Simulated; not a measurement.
# Cs4 at 9 levels of theory: results, times and hardware

Cs4 has 4 atoms, and is taken here as neutral and with spin multiplicity 3, which need not be its ground state. A run at the CCSD(T)/def2-TZVPP level (144 basis functions) needed 2.6 min, on 4 threads of an Arm Neoverse V1, building on an earlier run.

Neighbour distances: Cs–Cs 5.18 to 5.92 Å. Single points, computed with an electronic-structure code. Settings: unrestricted; no search from other starts; core potential; started from an earlier run. Each run used 4 threads of an Arm Neoverse V1.

| Method | Basis | Energy (hartree) | Correlation energy (hartree) | Wall time | Notes |
| --- | --- | --- | --- | --- | --- |
| PBE | def2-TZVP (116 functions) | −80.62909 | – | 3.8 s |  |
| r²SCAN | def2-TZVP (116 functions) | −80.62870 | – | 10 s |  |
| B3LYP | def2-TZVP (116 functions) | −80.62446 | – | 5.5 s |  |
| BHLYP | def2-TZVP (116 functions) | −80.35163 | – | 7.0 s |  |
| HSE06 | def2-TZVP (116 functions) | −80.59234 | – | 5.0 s |  |
| B2PLYP | def2-TZVP (116 functions) | −80.26743 | – | 9.5 s | no frozen orbitals |
| MP2 | def2-TZVP (116 functions) | −79.85331 | −0.43330 | 2.9 s | no frozen orbitals |
| RPA@PBE | def2-TZVP (116 functions) | −80.09980 | −0.70116 | 5.5 s | no frozen orbitals |
| CCSD(T) | def2-TZVPP (144 functions) | −80.08167 | −0.66163 | 2.6 min | no frozen orbitals |

No ratio to PBE/def2-TZVP is drawn for the higher levels, because of different settings or a start from an earlier run. ⟨S²⟩ of the unrestricted determinant reaches 2.43, against 2.00 for a pure spin state. The T1 diagnostic reaches 0.054, so coupled cluster is less dependable here than usual.

The CCSD(T)/def2-TZVPP run was launched with `dft run in.yaml --threads 4 --pin off --events-out ev --progress --plain --max-ram 3916MiB`.

Times are wall-clock times, each measured once on a host shared with other jobs, which makes it rough. The times of the program are those of a development build of December 2026. Results belong to these settings; their convergence is not shown here.
